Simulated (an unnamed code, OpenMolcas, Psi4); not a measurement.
# Timings for InH3O: PBE, CCSD(T) and more

InH3O (SMILES [OH][InH2]) has 5 atoms, and is taken here as neutral and with spin multiplicity 1. A run at the CCSD(T)/def2-QZVPP level (229 basis functions) finished in 5.0 s in the unnamed code, on one NVIDIA H100 GPU and 2 threads of an AMD EPYC 7R13 (Zen 3).

Neighbour distances: In–O 1.99 Å, In–H 1.70 to 1.71 Å, O–H 0.96 Å. Single points, run with the unnamed code. Settings: core potential.

| Method | Basis | Energy (hartree) | Correlation energy (hartree) | HOMO–LUMO gap (eV) | Dipole (D) | Wall time | Hardware | Notes |
| --- | --- | --- | --- | --- | --- | --- | --- | --- |
| LDA | def2-TZVPP (123 functions) | −266.30453 | – | 4.52 | – | 0.60 s | 2 threads, AMD EPYC 7R13 (Zen 3) |  |
| revPBE-D4 | def2-TZVPP (123 functions) | −267.22108 | – | 4.56 | – | 0.91 s | 2 threads, AMD EPYC 7R13 (Zen 3) |  |
| B97M-V | def2-TZVPP (123 functions) | −267.16996 | – | 4.91 | – | 3.0 s | 2 threads, AMD EPYC 7R13 (Zen 3) |  |
| r²SCAN-D4 | def2-TZVPP (123 functions) | −267.22100 | – | 5.13 | 1.74 | 1.8 s | 2 threads, AMD EPYC 7R13 (Zen 3) | also forces |
| BHLYP-D4 | def2-TZVPP (123 functions) | −267.06993 | – | 8.62 | – | 1.0 s | 2 threads, AMD EPYC 7R13 (Zen 3) |  |
| HSE06-D4 | def2-TZVPP (123 functions) | −267.09940 | – | 5.98 | – | 1.1 s | 2 threads, AMD EPYC 7R13 (Zen 3) |  |
| PBE0-D4 | def2-TZVPP (123 functions) | −267.10468 | – | 6.74 | – | 0.96 s | 2 threads, AMD EPYC 7R13 (Zen 3) |  |
| B2PLYP | def2-TZVPP (123 functions) | −266.92273 | – | – | – | 1.9 s | 2 threads, AMD EPYC 7R13 (Zen 3) | 5 frozen orbitals |
| RPA@PBE | def2-TZVPP (123 functions) | −266.62836 | −0.82419 | – | – | 2.3 s | 2 threads, AMD EPYC 7R13 (Zen 3) | 5 frozen orbitals |
| CCSD(T) | def2-TZVPP (123 functions) | −266.41141 | −0.56802 | – | – | 9.0 s | 2 threads, AMD EPYC 7R13 (Zen 3) | 5 frozen orbitals |
| CCSD(T) | def2-QZVPP (229 functions) | −266.60532 | −0.75614 | – | – | 5.0 s | 1 × NVIDIA H100 + 2 threads, AMD EPYC 7R13 (Zen 3) | 5 frozen orbitals |

On like hardware and at like settings, B2PLYP/def2-TZVPP took about 0.65 times as long as B97M-V/def2-TZVPP, RPA@PBE/def2-TZVPP about 0.76 times and CCSD(T)/def2-TZVPP about 3.1 times. A ratio under one can come from fewer iterations or a quieter host. No ratio to B97M-V/def2-TZVPP is drawn for PBE0-D4/def2-TZVPP or CCSD(T)/def2-QZVPP, because of different hardware or settings or a very short run.

Another geometry was used too. Neighbour distances: In–O 1.93 Å, In–H 1.69 to 1.70 Å, O–H 0.96 Å. Single points, computed with Psi4 1.11. Each one ran with 1 thread of an Intel Xeon 6975P-C (Granite Rapids).

| Method | Basis | Energy (hartree) | Correlation energy (hartree) | HOMO–LUMO gap (eV) | Dipole (D) | Notes |
| --- | --- | --- | --- | --- | --- | --- |
| PBE | 3-21G (46 functions) | −5793.16215 | – | 4.35 | 1.61 | also forces |
| PBE0 | def2-SVP (55 functions) | −266.98795 | – | 6.68 | 1.44 | core potential |
| MP2 | def2-TZVPP (123 functions) | −266.38552 | −0.54353 | – | – | 5 frozen orbitals; fitted SCF; core potential |

No ratio to PBE/3-21G is drawn for PBE0/def2-SVP or MP2/def2-TZVPP, since the runs differ in settings.

The geometry is the same as just above. Single points with forces, run with OpenMolcas 26.06. Each run used 1 thread of an Arm Neoverse V1.

| Method | Basis | Energy (hartree) | Correlation energy (hartree) | HOMO–LUMO gap (eV) | Dipole (D) | Notes |
| --- | --- | --- | --- | --- | --- | --- |
| PBE | def2-SVP (55 functions) | −266.98596 | – | 4.58 | 1.30 | core potential |
| HF | def2-SVP (55 functions) | −265.73117 | – | 12.30 | 1.75 | core potential |
| PBE0 | def2-SVP (55 functions) | −266.98795 | – | 6.68 | 1.44 | core potential |
| MP2 | STO-3G (35 functions) | −5758.51695 | −0.07077 | – | – | 19 frozen orbitals |

On like hardware and at like settings, PBE0/def2-SVP took about as long as PBE/def2-SVP. No ratio to PBE/def2-SVP is drawn for MP2/STO-3G, since the runs differ in settings.

The CCSD(T)/def2-QZVPP run was launched with `dft run in.yaml --threads 2 --pin off --events-out ev --progress --plain --max-ram 32768MiB --backend cuda --devices 0, --max-vram 18GiB`.

Times are wall-clock times, each measured once on a shared host, where other jobs can slow it. Other jobs may have used the GPU too. The times of the unnamed code are those of a development build of December 2026. Unless noted, its times include a search for a lower state from other starts. Results belong to these settings; their convergence is not shown here.
